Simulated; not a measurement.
# Timings for Si3H3Cl: HF and r²SCAN

Si3H3Cl (SMILES [SiH2]=[Si]=[SiH]Cl) has 7 atoms, and is taken here as neutral and with spin multiplicity 1. A run at the r²SCAN-D4/def2-SVP level (87 basis functions) needed 6.4 s, on 1 thread of an Intel Xeon at 2.5 GHz (Skylake/Cascade Lake). Every run below took under ten seconds.

Neighbour distances: Si–Cl 2.09 Å, Si–Si 2.22 to 2.23 Å, Si–H 1.48 Å. Single points, run with an electronic-structure code. Each run used 1 thread of an Intel Xeon at 2.5 GHz (Skylake/Cascade Lake).
- r²SCAN-D4 (def2-SVP, 87 functions; no search from other starts): 6.4 s; energy −1329.89859 hartree
- HF (STO-3G, 39 functions): 1.6 s; energy −1312.99149 hartree

No cost ratio is given, since the runs differ in settings.

The r²SCAN-D4/def2-SVP run was launched with `dft run input.yaml --threads 1 --pin off --max-ram 2610MiB --events-out events.jsonl --progress --plain --runs-dir runs`.

Each time is the wall time of a single run on a shared host, where other jobs can slow it. The times of the program are those of a development build of December 2026. Unless noted, its times include a search for a lower state from other starts. The results hold for the settings shown, and need not be converged.
